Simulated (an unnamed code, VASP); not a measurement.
# How long does HSE06 take for Si24CHO47?

The system is a supercell of composition Si24CHO47 with a charge of +1 per cell. A run at the HSE06 level (73 atoms, 1×1×1 k mesh) finished in 60 s in the unnamed code, on 8 threads of an Arm Neoverse V2, building on an earlier run.

Cell: 73 atoms, edges of 10.042, 10.042 and 11.019 Å, angles of 90°, 90° and 120°, 13.18 Å³ per atom. Single points with forces, computed with the unnamed code. Settings: a 1×1×1 k mesh; no spin polarisation. Hardware for each run: 8 threads of an Arm Neoverse V2.
- PBE (plane waves to 420 eV with PAW (an earlier set); started from an earlier run): 2.5 s; gap 0.88 eV, largest force 0.020 eV/Å
- r²SCAN (plane waves to 500 eV with PAW (an earlier set)): 9.8 s; gap 1.24 eV, largest force 0.526 eV/Å
- HSE06 (plane waves to 420 eV with PAW (an earlier set); started from an earlier run; also populations and analysis of states): 60 s; gap 2.32 eV, largest force 1.079 eV/Å

No ratio to PBE is drawn for r²SCAN or HSE06, since the runs differ in settings. From PBE to HSE06 the gap goes from 0.88 to 2.32 eV.

The cell is the same as above. Single points with forces and stress, run with VASP 6.6.1. Settings: plane waves to 520 eV with PAW (C, H, O, Si); a 1×1×1 k mesh; no spin polarisation.
- PBE: largest force 0.082 eV/Å
- HSE06 (PRECFOCK = Fast; also fields on a grid): largest force 1.015 eV/Å

The HSE06 (unnamed code) run was launched with `dft run input.yaml --threads 8 --pin off --max-ram 18841MiB --backend cpu --events-out ev --progress --plain --runs-dir out`.

Each time is the wall time of a single run on a shared host, where other jobs can slow it. The times of the unnamed code are those of a development build of December 2026. Gaps lie between the cell's highest filled and lowest empty level on the k mesh. The 1×1×1 mesh is coarse, and a denser one would cost more. Results belong to these settings; their convergence is not shown here.
